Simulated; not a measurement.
What PBE and ωB97X-V cost for NaHF

NaHF has 3 atoms, and is taken here with a charge of +1 and with spin multiplicity 1. A run at the ωB97X-V/aug-cc-pVTZ level (119 basis functions) finished in 7.2 s, on 1 thread of an Arm Neoverse V1. Every run below took under ten seconds.

Neighbour distances: Na–H 1.96 Å. No bond of normal length joins NaH and F, which come within 1.11 Å. Single point with forces, computed with an electronic-structure code. Settings: aug-cc-pVTZ (119 functions). ωB97X-V took 7.2 s on 1 thread of an Arm Neoverse V1. Result: energy −262.44174 hartree.

Another geometry was used too. Neighbour distances: Na–H 2.10 Å. No bond of normal length joins NaH and F, which come within 2.56 Å. Single point with forces, run with an electronic-structure code. Settings: aug-cc-pVTZ (119 functions). PBE-D4 took 2.3 s on 1 thread of an Arm Neoverse V2. Result: energy −262.08976 hartree.

The ωB97X-V run was launched with:
    dft run input.yaml --threads 1 --pin off --max-ram 2560MiB --backend cpu --events-out ev --progress --plain --runs-dir out

Times are wall-clock times, each measured once on a host shared with other jobs, which makes it rough. The times of the program are those of a development build of December 2026. Unless noted, its times include a search for a lower state from other starts. The results hold for the settings shown, and need not be converged.
